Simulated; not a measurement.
# Timings for C2H4BO: PBE, CCSD(T) and more

C2H4BO (SMILES BC=C[O-]) has 8 atoms, and is taken here with a charge of −1 and with spin multiplicity 1. A run at the CCSD(T)/def2-TZVPPD level (219 basis functions) took 98 s, on 2 threads of an Arm Neoverse V1. Every run below took under five minutes.

Neighbour distances include: C–O 1.24 Å, C–C 1.42 Å, B–C 1.47 Å, C–H 1.09 to 1.12 Å. Single points, computed with an electronic-structure code. Settings: def2-TZVPPD (219 functions). Hardware for each run: 2 threads of an Arm Neoverse V1.

| Method | Energy (hartree) | Correlation energy (hartree) | HOMO–LUMO gap (eV) | Wall time | Notes |
| --- | --- | --- | --- | --- | --- |
| PBE-D4 | −178.57008 | – | – | 2.4 s |  |
| r²SCAN-D4 | −178.68750 | – | – | 4.6 s |  |
| B3LYP-D4 | −178.81225 | – | – | 3.7 s |  |
| PBE0-D4 | −178.57732 | – | 4.96 | 3.1 s |  |
| ωB97M-V | −178.71387 | – | – | 10 s |  |
| CCSD(T) | −178.41527 | −0.73491 | – | 98 s | 4 frozen orbitals |

On like hardware and at like settings, r²SCAN-D4 took about 1.9 times as long as PBE-D4, ωB97M-V about 4.2 times and CCSD(T) about 41 times.

The CCSD(T) run was launched with `dft run in.yaml --threads 2 --pin off --events-out ev --progress --plain --max-ram 4352MiB`.

Each time is the wall time of a single run on a host shared with other jobs, which makes it rough. The program was a development build of December 2026, and later builds may differ in speed. Unless noted, its times include a search for a lower state from other starts. Results belong to these settings; their convergence is not shown here.
